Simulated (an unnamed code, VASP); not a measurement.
# What HSE06 cost for In8Al16N24

The system is an interface cell of composition In8Al16N24. A run at the HSE06 level (48 atoms, 3×4×1 k mesh) took 26 s in the unnamed code, on one NVIDIA GB200 GPU and 8 threads of an Arm Neoverse V2.

Cell: 48 atoms, edges of 5.661, 3.537 and 32.278 Å, angles of 90°. Single point with forces, populations and analysis of states, run with the unnamed code. Settings: plane waves to 420 eV with PAW; a 3×4×1 k mesh; no spin polarisation. HSE06 took 26 s on one NVIDIA GB200 GPU and 8 threads of an Arm Neoverse V2. Result: gap 1.54 eV, largest force 0.187 eV/Å.

Another structure of this composition: 48 atoms, edges of 6.228, 6.228 and 16.181 Å, angles of 90°, 90° and 120°. Single point with forces and stress, run with VASP 6.6.1. Settings: plane waves to 520 eV with PAW (Al, In_d, N); a 3×3×1 k mesh; no spin polarisation; PBEsol. Result: gap 1.01 eV, largest force 0.022 eV/Å.

The HSE06 run was launched with `dft run in.yaml --threads 8 --pin off --max-ram 118750MiB --runs-dir r --events-out ev --progress --plain --backend cuda --devices 0, --max-vram 170GiB`.

Each time is the wall time of a single run on a host shared with other jobs, which makes it rough. Other jobs may have used the GPU too. The unnamed code was a development build of December 2026, and later builds may differ in speed. Gaps lie between the cell's highest filled and lowest empty level on the k mesh. The results hold for the settings shown, and need not be converged.
